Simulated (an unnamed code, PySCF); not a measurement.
# Timings for C5H5NS2: r²SCAN, CCSD(T) and more

C5H5NS2 (SMILES N=Cc1ccc(S)s1) has 13 atoms, and is taken here as neutral and with spin multiplicity 1. A run at the CCSD(T)/def2-SVP level (145 basis functions) took 23 s in the unnamed code, on 4 threads of an Arm Neoverse V2.

Neighbour distances include: C–S 1.74 to 1.76 Å, C–N 1.28 Å, C–C 1.38 to 1.46 Å, S–H 1.35 Å. Single points, computed with the unnamed code. Hardware for each run: 4 threads of an Arm Neoverse V2.
- MP2 (def2-TZVPP, 340 functions; 16 frozen orbitals): 9.0 s; energy −1043.17468 hartree, correlation energy −1.34142 hartree
- CCSD(T) (def2-SVP, 145 functions; 16 frozen orbitals): 23 s; energy −1042.45625 hartree, correlation energy −1.18000 hartree

No cost ratio is given, since the runs differ in settings.

Another geometry was used too. Neighbour distances include: C–S 1.73 to 1.75 Å, C–N 1.26 Å, C–C 1.37 to 1.43 Å, S–H 1.33 Å. TDDFT calculation with polarisability, computed with PySCF 2.14.0 (with in-house routines). Settings: def2-SVPD (214 functions); density fitting; PBE0 (6 singlets and 2 triplets). Result: lowest singlet excitation 4.08 eV, HOMO–LUMO gap 4.59 eV.

Another geometry was used too. Neighbour distances include: C–S 1.73 to 1.75 Å, C–N 1.26 Å, C–C 1.37 to 1.44 Å, S–H 1.33 Å. Single point, computed with the unnamed code. Settings: def2-SVP (145 functions); no search from other starts. r²SCAN-D4 took 1.8 s on 4 threads of an Arm Neoverse V2. Result: energy −1044.02187 hartree.

The CCSD(T)/def2-SVP run was launched with `dft run input.yaml --threads 4 --pin off --max-ram 7830MiB --events-out events.jsonl --progress --plain --runs-dir runs`.

Each time is the wall time of a single run on a host shared with other jobs, which makes it rough. The unnamed code was a development build of December 2026, and later builds may differ in speed. Unless noted, its times include a search for a lower state from other starts. The results hold for the settings shown, and need not be converged.
